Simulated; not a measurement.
# GeSeSO: results and run times by method

GeSeSO has 4 atoms, and is taken here as neutral and with spin multiplicity 1. A run at the r²SCAN-D4/def2-SVP level (96 basis functions) took 2.9 s, on 2 threads of an Intel Xeon at 2.7 GHz. Every run below took under ten seconds.

Neighbour distances: Se–S 2.05 Å, Ge–S 2.81 Å, Ge–O 1.58 Å. Single points, run with an electronic-structure code. Each one ran with 2 threads of an Intel Xeon at 2.7 GHz.

| Method | Basis | Energy (hartree) | Wall time | Notes |
| --- | --- | --- | --- | --- |
| r²SCAN-D4 | def2-SVP (96 functions) | −4951.11954 | 2.9 s | no search from other starts |
| HF | STO-3G (50 functions) | −4892.22281 | 1.5 s |  |

No ratio is drawn from the two times, since the runs differ in settings.

The r²SCAN-D4/def2-SVP run was launched with `dft run input.yaml --threads 2 --pin off --max-ram 4350MiB --events-out events.jsonl --progress --plain --runs-dir runs`.

Each time is the wall time of a single run on a host shared with other jobs, which makes it rough. The times of the program are those of a development build of December 2026. Unless noted, its times include a search for a lower state from other starts. The results hold for the settings shown, and need not be converged.
